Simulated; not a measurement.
# Timings for MgBH2OF: HF and r²SCAN

MgBH2OF has 6 atoms, and is taken here as neutral and with spin multiplicity 1. A run at the r²SCAN-D4/def2-SVP level (70 basis functions) needed 1.6 s, on 2 threads of an Intel Xeon at 2.5 GHz (Skylake/Cascade Lake).

Neighbour distances include: Mg–F 1.76 Å, Mg–O 1.98 Å, Mg–B 2.42 Å, B–O 1.20 Å. Single points, computed with an electronic-structure code. Each one ran with 2 threads of an Intel Xeon at 2.5 GHz (Skylake/Cascade Lake).

| Method | Basis | Energy (hartree) | Wall time | Notes |
| --- | --- | --- | --- | --- |
| r²SCAN-D4 | def2-SVP (70 functions) | −400.95153 | 1.6 s | no search from other starts |
| HF | STO-3G (26 functions) | −394.61372 | 0.29 s |  |

No cost ratio is given, since the runs differ in settings.

The r²SCAN-D4/def2-SVP run was launched with `dft run input.yaml --threads 2 --pin off --max-ram 4350MiB --events-out events.jsonl --progress --plain --runs-dir runs`.

Each time is the wall time of a single run on a host shared with other jobs, which makes it rough. The program was a development build of December 2026, and later builds may differ in speed. Unless noted, its times include a search for a lower state from other starts. The results hold for the settings shown, and need not be converged.
